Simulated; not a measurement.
C2H6O2W: results and run times by method

C2H6O2W has 11 atoms, and is taken here as neutral and with spin multiplicity 3, which need not be its ground state. A run at the CCSD(T)/def2-SVP level (118 basis functions) took 52 s, on 2 threads of an Intel Xeon 6975P-C (Granite Rapids).

Neighbour distances: W–O 1.70 Å, W–C 2.11 Å, C–H 1.10 Å. Single points, computed with an electronic-structure code. Settings: def2-TZVP (200 functions); unrestricted; no search from other starts; core potential. Each one ran with 4 threads of an Intel Xeon 6975P-C (Granite Rapids).

Method     Energy (hartree)  Wall time  Notes
PBE-D4     −297.23455        2.6 s      started from an earlier run
r²SCAN-D4  −297.36099        9.0 s      started from an earlier run
PBE0-D4    −297.16113        9.5 s

No ratio to PBE-D4 is drawn for r²SCAN-D4 or PBE0-D4, because of different settings or a start from an earlier run.

Another geometry was used too. Neighbour distances: W–O 1.71 Å, W–C 2.15 to 2.45 Å, C–H 1.09 to 1.11 Å. Single points, run with an electronic-structure code. Settings: unrestricted; core potential. Each one ran with 2 threads of an Intel Xeon 6975P-C (Granite Rapids).

Method   Basis                       Energy (hartree)  Correlation energy (hartree)  Wall time  Notes
MP2      def2-TZVPP (264 functions)  −296.73691        −1.31482                      39 s       4 frozen orbitals
CCSD(T)  def2-SVP (118 functions)    −296.16630        −1.06249                      52 s       4 frozen orbitals

No ratio is drawn from the two times, since the runs differ in settings.

The CCSD(T)/def2-SVP run was launched with:
    dft run input.yaml --threads 2 --pin off --max-ram 5220MiB --events-out events.jsonl --progress --plain --runs-dir runs

Times are wall-clock times, each measured once on a shared host, where other jobs can slow it. The program was a development build of December 2026, and later builds may differ in speed. Unless noted, its times include a search for a lower state from other starts. The results hold for the settings shown, and need not be converged.
